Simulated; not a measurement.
CH6B2N at 2 levels of theory: results, times and hardware

CH6B2N (SMILES B[NH+]=BC) has 10 atoms, and is taken here with a charge of +1 and with spin multiplicity 1. A run at the r²SCAN-D4/def2-SVP level (86 basis functions) finished in 0.56 s, on 2 threads of an Intel Xeon 6975P-C (Granite Rapids). Every run below took under ten seconds.

Neighbour distances include: B–N 1.32 to 1.46 Å, B–C 1.48 Å, N–H 1.02 Å, C–H 1.09 to 1.10 Å. Single points, run with an electronic-structure code. Each run used 2 threads of an Intel Xeon 6975P-C (Granite Rapids).

Method     Basis                    Energy (hartree)  HOMO–LUMO gap (eV)  Wall time  Notes
r²SCAN-D4  def2-SVP (86 functions)  −145.72407        5.81                0.56 s     no search from other starts
HF         STO-3G (26 functions)    −143.24474        –                   0.08 s

No cost ratio is given, since the runs differ in settings.

The r²SCAN-D4/def2-SVP run was launched with:
    dft run input.yaml --threads 2 --pin off --max-ram 4350MiB --events-out events.jsonl --progress --plain --runs-dir runs

Each time is the wall time of a single run on a host shared with other jobs, which makes it rough. The times of the program are those of a development build of December 2026. Unless noted, its times include a search for a lower state from other starts. The results hold for the settings shown, and need not be converged.
